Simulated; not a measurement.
Timings for Si2NH9O: PBE, CCSD(T) and more

Si2NH9O has 13 atoms, and is taken here as neutral and with spin multiplicity 1. A run at the CCSD(T)/def2-TZVPP level (272 basis functions) needed 45 s, on 8 threads of an Intel Xeon Platinum 8488C (Sapphire Rapids). Every run below took under a minute.

Neighbour distances include: Si–O 1.65 Å, Si–N 1.71 Å, Si–H 1.48 to 1.49 Å, O–H 0.96 Å. No bond of normal length joins SiNH5O and SiH4, which come within 2.38 Å. The geometry need not be a minimum. Single points, computed with an electronic-structure code. Hardware for each run: 8 threads of an Intel Xeon Platinum 8488C (Sapphire Rapids).

Method     Basis                       Energy (hartree)  Correlation energy (hartree)  HOMO–LUMO gap (eV)  Wall time  Notes
BLYP-D4    def2-TZVPP (272 functions)  −714.47510        –                             –                   1.1 s
PBE-D4     def2-TZVPP (272 functions)  −714.04786        –                             –                   1.1 s
B97M-V     def2-TZVPP (272 functions)  −714.32882        –                             –                   2.7 s
r²SCAN-D4  def2-TZVPP (272 functions)  −714.38563        –                             –                   1.5 s
HF         STO-3G (37 functions)       −704.01611        –                             –                   0.10 s
B3LYP-D4   def2-TZVPP (272 functions)  −714.58061        –                             –                   1.2 s
PBE0-D4    def2-TZVPP (272 functions)  −714.11721        –                             8.09                1.4 s
ωB97M-V    def2-TZVPP (272 functions)  −714.40064        –                             –                   3.3 s
B2PLYP     def2-TZVPP (272 functions)  −714.17159        –                             –                   2.4 s      12 frozen orbitals
MP2        def2-QZVPP (524 functions)  −713.38305        −0.78918                      –                   9.0 s      12 frozen orbitals
RPA@PBE    def2-TZVPP (272 functions)  −713.78587        −1.27534                      –                   2.4 s      12 frozen orbitals
CCSD(T)    def2-TZVPP (272 functions)  −713.38205        −0.81398                      –                   45 s       12 frozen orbitals

At the same numerical settings on the same kind of machine, B2PLYP/def2-TZVPP took about 2.1 times as long as PBE-D4/def2-TZVPP, RPA@PBE/def2-TZVPP about 2.0 times and CCSD(T)/def2-TZVPP about 39 times. No ratio to PBE-D4/def2-TZVPP is drawn for MP2/def2-QZVPP, since the runs differ in settings.

The CCSD(T)/def2-TZVPP run was launched with:
    dft run in.yaml --threads 8 --pin off --events-out ev --progress --plain --max-ram 19148MiB

Times are wall-clock times, each measured once on a shared host, where other jobs can slow it. The times of the program are those of a development build of December 2026. Unless noted, its times include a search for a lower state from other starts. The results hold for the settings shown, and need not be converged.
